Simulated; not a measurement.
C38H24F6 at 2 levels of theory: results, times and hardware

C38H24F6 has 68 atoms, and is taken here with a charge of −1 and with spin multiplicity 2. A run at the PBE0-D4/def2-TZVP level (1508 basis functions) finished in 35 s, on one NVIDIA H100 GPU and 4 threads of an AMD EPYC 7R13 (Zen 3). Every run below took under a minute.

Neighbour distances: C–F 1.35 to 1.36 Å, C–C 1.40 to 1.51 Å, C–H 1.10 Å. Single points, run with an electronic-structure code. Settings: def2-TZVP (1508 functions); unrestricted; no search from other starts; density fitting. Hardware for each run: one NVIDIA H100 GPU and 4 threads of an AMD EPYC 7R13 (Zen 3).

Method   Energy (hartree)  Wall time  Notes
PBE-D4   −2060.13907       22 s       started from an earlier run
PBE0-D4  −2060.22640       35 s

No cost ratio is given, since the runs differ in settings.

The PBE0-D4 run was launched with:
    dft run in.yaml --threads 4 --pin off --events-out ev --progress --plain --max-ram 66560MiB --backend cuda --devices 0, --max-vram 37GiB

Times are wall-clock times, each measured once on a shared host, where other jobs can slow it. Other jobs may have used the GPU too. The program was a development build of December 2026, and later builds may differ in speed. Results belong to these settings; their convergence is not shown here.
